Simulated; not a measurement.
C2HCl2Si at 11 levels of theory: results, times and hardware

C2HCl2Si has 6 atoms, and is taken here with a charge of −1 and with spin multiplicity 1. A run at the CCSD(T)/def2-SVP level (87 basis functions) finished in 2.7 s, on 1 thread of an Arm Neoverse V2.

Neighbour distances: Si–Cl 2.20 Å, Si–C 1.92 Å, C–C 1.22 Å, C–H 1.08 Å. Single points, run with an electronic-structure code. Settings: def2-SVP (87 functions). Each one ran with 1 thread of an Arm Neoverse V2.

Method   Energy (hartree)  Correlation energy (hartree)  Wall time  Notes
PBE      −1285.71301       –                             1.6 s
SVWN5    −1281.51115       –                             0.90 s
r²SCAN   −1286.21093       –                             3.6 s
HF       −1283.86895       –                             0.74 s
B3LYP    −1286.38388       –                             2.1 s
PBE0-D4  −1285.82868       –                             2.0 s
ωB97M-V  −1286.25850       –                             10 s
B2PLYP   −1285.83250       –                             3.6 s      17 frozen orbitals
MP2      −1284.46606       −0.59712                      1.1 s      17 frozen orbitals
RPA@PBE  −1284.78732       −0.95883                      2.5 s      17 frozen orbitals
CCSD(T)  −1284.53041       −0.66147                      2.7 s      17 frozen orbitals

With matching settings and hardware, B2PLYP took about 2.2 times as long as PBE, MP2 about 0.65 times and RPA@PBE about 1.6 times. A ratio under one can come from fewer iterations or a quieter host. No ratio to PBE is drawn for CCSD(T), since the runs differ in settings. MP2 gives 90 % of the correlation energy of CCSD(T).

The CCSD(T) run was launched with:
    dft run molecule.yaml --threads 1 --pin off --max-ram 3480MiB --events-out events.jsonl --progress --plain --runs-dir runs

Times are wall-clock times, each measured once on a shared host, where other jobs can slow it. The times of the program are those of a development build of December 2026. Unless noted, its times include a search for a lower state from other starts. Results belong to these settings; their convergence is not shown here.
